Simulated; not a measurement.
How long does PBE0 take for CH6NOSi?

CH6NOSi (SMILES N=C[SiH2][OH2+]) has 10 atoms, and is taken here with a charge of +1 and with spin multiplicity 1. A geometry optimisation at the PBE0-D4/6-31G* level (76 basis functions) needed 45 s, on 1 thread of an Arm Neoverse V2. Every run below took under a minute.

Neighbour distances at the start include: Si–O 1.92 Å, Si–C 1.92 Å, C–N 1.25 Å, Si–H 1.45 Å. Geometry optimisations, run with an electronic-structure code. Each one ran with 1 thread of an Arm Neoverse V2.

Method   Basis                    Energy (hartree)  Wall time
PBE-D4   def2-SVP (90 functions)  −460.31830        47 s
PBE0-D4  6-31G* (76 functions)    −460.54385        45 s

No ratio is drawn from the two times, since the runs differ in settings.

The PBE0-D4/6-31G* run was launched with:
    dft run input.yaml --threads 1 --pin off --max-ram 2048MiB --backend cpu --events-out ev --progress --plain --runs-dir out

Times are wall-clock times, each measured once on a host shared with other jobs, which makes it rough. The times of the program are those of a development build of December 2026. Unless noted, its times include a search for a lower state from other starts. Results belong to these settings; their convergence is not shown here.
